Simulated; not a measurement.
# The cost of calculations on C4H8BClSi

C4H8BClSi (SMILES CC#CBC[SiH2]Cl) has 15 atoms, and is taken here as neutral and with spin multiplicity 1. A run at the CCSD(T)/def2-SVP level (146 basis functions) finished in 26 s, on 4 threads of an Arm Neoverse V1. Every run below took under a minute.

Neighbour distances include: Si–Cl 2.08 Å, Si–C 1.88 Å, C–C 1.22 to 1.45 Å, B–C 1.51 to 1.56 Å. Single points, run with an electronic-structure code. Each run used 4 threads of an Arm Neoverse V1.

| Method | Basis | Energy (hartree) | Correlation energy (hartree) | Wall time | Notes |
| --- | --- | --- | --- | --- | --- |
| MP2 | def2-TZVPP (351 functions) | −930.40830 | −1.05165 | 9.6 s | 15 frozen orbitals |
| CCSD(T) | def2-SVP (146 functions) | −929.84153 | −0.94452 | 26 s | 15 frozen orbitals |

No cost ratio is given, since the runs differ in settings.

Another geometry was used too. Neighbour distances include: Si–Cl 2.02 Å, Si–C 1.91 Å, C–C 1.21 to 1.44 Å, B–C 1.50 to 1.57 Å. Single point, computed with an electronic-structure code. Settings: def2-SVP (146 functions); no search from other starts. r²SCAN-D4 took 1.9 s on 4 threads of an Arm Neoverse V1. Result: energy −931.24492 hartree.

The CCSD(T)/def2-SVP run was launched with `dft run input.yaml --threads 4 --pin off --max-ram 7830MiB --events-out events.jsonl --progress --plain --runs-dir runs`.

Times are wall-clock times, each measured once on a host shared with other jobs, which makes it rough. The times of the program are those of a development build of December 2026. Unless noted, its times include a search for a lower state from other starts. Results belong to these settings; their convergence is not shown here.
